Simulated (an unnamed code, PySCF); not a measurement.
# Timings for C4H12AlN: r²SCAN, CCSD(T) and more

C4H12AlN (SMILES C=CC[NH+](C)[AlH3-]) has 18 atoms, and is taken here as neutral and with spin multiplicity 1. A run at the CCSD(T)/def2-SVP level (148 basis functions) finished in 23 s in the unnamed code, on 4 threads of an Arm Neoverse V2.

Neighbour distances include: Al–N 2.08 Å, C–N 1.48 to 1.49 Å, C–C 1.34 to 1.50 Å, Al–H 1.62 Å. Single points, computed with the unnamed code. Each run used 4 threads of an Arm Neoverse V2.

| Method | Basis | Energy (hartree) | Correlation energy (hartree) | Wall time | Notes |
| --- | --- | --- | --- | --- | --- |
| MP2 | def2-TZVPP (365 functions) | −455.88262 | −0.99763 | 9.9 s | 10 frozen orbitals |
| CCSD(T) | def2-SVP (148 functions) | −455.49361 | −0.92506 | 23 s | 10 frozen orbitals |

No cost ratio is given, since the runs differ in settings.

Another geometry was used too. Neighbour distances include: Al–N 2.04 Å, C–N 1.46 to 1.47 Å, C–C 1.32 to 1.50 Å, Al–H 1.57 to 1.58 Å. TDDFT calculation with polarisability, computed with PySCF 2.14.0 (with in-house routines). Settings: def2-SVPD (220 functions); density fitting; PBE0 (6 singlets and 2 triplets). Result: lowest singlet excitation 5.93 eV, HOMO–LUMO gap 6.77 eV.

Another geometry was used too. Neighbour distances include: Al–N 2.04 Å, C–N 1.46 Å, C–C 1.32 to 1.50 Å, Al–H 1.57 to 1.58 Å. Single point, run with the unnamed code. Settings: def2-SVP (148 functions); no search from other starts. r²SCAN-D4 took 1.7 s on 4 threads of an Arm Neoverse V2. Result: energy −456.40098 hartree.

The CCSD(T)/def2-SVP run was launched with `dft run input.yaml --threads 4 --pin off --max-ram 7830MiB --events-out events.jsonl --progress --plain --runs-dir runs`.

Times are wall-clock times, each measured once on a shared host, where other jobs can slow it. The times of the unnamed code are those of a development build of December 2026. Unless noted, its times include a search for a lower state from other starts. Results belong to these settings; their convergence is not shown here.
